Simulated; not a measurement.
ZnP2O6 at 2 levels of theory: results, times and hardware

The system is a crystal of composition ZnP2O6. A run at the r²SCAN level (18 atoms, 4×4×5 k mesh) needed 71 s, on 1 thread of an Arm Neoverse V2. Every run below took under five minutes.

Cell: 18 atoms, space group C2/c, edges of 6.591, 6.591 and 4.963 Å, angles of 103.5°, 103.5° and 84.8°, 11.31 Å³ per atom. Single points with forces, stress, populations and field gradients, run with an electronic-structure code. Settings: a 4×4×5 k mesh; no spin polarisation. Each run used 1 thread of an Arm Neoverse V2.

Method  Basis        Gap (eV)  Pressure (GPa)  Largest force (eV/Å)  Wall time
PBE     PAW, 550 eV  4.91      4.5             0.012                 59 s
r²SCAN  PAW, 500 eV  5.60      −2.5            0.568                 71 s

No ratio is drawn from the two times, since the runs differ in settings.

The r²SCAN run was launched with:
    dft run input.yaml --threads 1 --pin off --max-ram 3072MiB --backend cpu --events-out ev --progress --plain --runs-dir out

Times are wall-clock times, each measured once on a host shared with other jobs, which makes it rough. The times of the program are those of a development build of December 2026. Gaps are read on the k mesh, which can miss the band edges. The results hold for the settings shown, and need not be converged.
